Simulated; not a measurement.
# Timings for CH7AlSn: LDA, CCSD(T) and more

CH7AlSn (SMILES [CH3][SnH2][AlH2]) has 10 atoms, and is taken here as neutral and with spin multiplicity 1. A run at the CCSD(T)/def2-TZVPP level (221 basis functions) finished in 2.4 min, on 2 threads of an Arm Neoverse V1. Every run below took under five minutes.

Neighbour distances include: Al–Sn 2.66 Å, Sn–C 2.15 Å, Sn–H 1.72 Å, Al–H 1.59 Å. Single points, run with an electronic-structure code. Settings: core potential. Each one ran with 2 threads of an Arm Neoverse V1.

| Method | Basis | Energy (hartree) | Correlation energy (hartree) | HOMO–LUMO gap (eV) | Dipole (D) | Wall time | Notes |
| --- | --- | --- | --- | --- | --- | --- | --- |
| LDA | def2-TZVPP (221 functions) | −497.21158 | – | 3.17 | – | 1.8 s |  |
| revPBE-D4 | def2-TZVPP (221 functions) | −499.03437 | – | 3.34 | – | 3.1 s |  |
| B97M-V | def2-TZVPP (221 functions) | −498.98964 | – | 3.64 | – | 15 s |  |
| r²SCAN-D4 | def2-TZVPP (221 functions) | −499.06211 | – | 3.76 | 0.73 | 7.5 s | also forces |
| HSE06-D4 | def2-TZVPP (221 functions) | −498.86699 | – | 4.27 | – | 4.9 s |  |
| PBE0-D4 | def2-TZVPP (221 functions) | −498.87856 | – | 5.03 | – | 4.5 s |  |
| ωB97X-V | def2-TZVPP (221 functions) | −498.96943 | – | 9.07 | – | 13 s |  |
| B2PLYP | def2-TZVPP (221 functions) | −498.66404 | – | – | – | 8.5 s | 10 frozen orbitals |
| MP2 | def2-QZVPP (419 functions) | −498.04998 | −0.83153 | – | – | 25 s | 10 frozen orbitals |
| RPA@PBE | def2-TZVPP (221 functions) | −498.16507 | −1.00252 | – | – | 7.5 s | 10 frozen orbitals |
| CCSD(T) | def2-TZVPP (221 functions) | −497.86671 | −0.65899 | – | – | 2.4 min | 10 frozen orbitals |

At the same numerical settings on the same kind of machine, B2PLYP/def2-TZVPP took about 4.7 times as long as LDA/def2-TZVPP, RPA@PBE/def2-TZVPP about 4.2 times and CCSD(T)/def2-TZVPP about 81 times. No ratio to LDA/def2-TZVPP is drawn for r²SCAN-D4/def2-TZVPP or MP2/def2-QZVPP, since the runs differ in settings.

The CCSD(T)/def2-TZVPP run was launched with `dft run in.yaml --threads 2 --pin off --events-out ev --progress --plain --max-ram 4352MiB`.

Times are wall-clock times, each measured once on a host shared with other jobs, which makes it rough. The program was a development build of December 2026, and later builds may differ in speed. Unless noted, its times include a search for a lower state from other starts. Results belong to these settings; their convergence is not shown here.
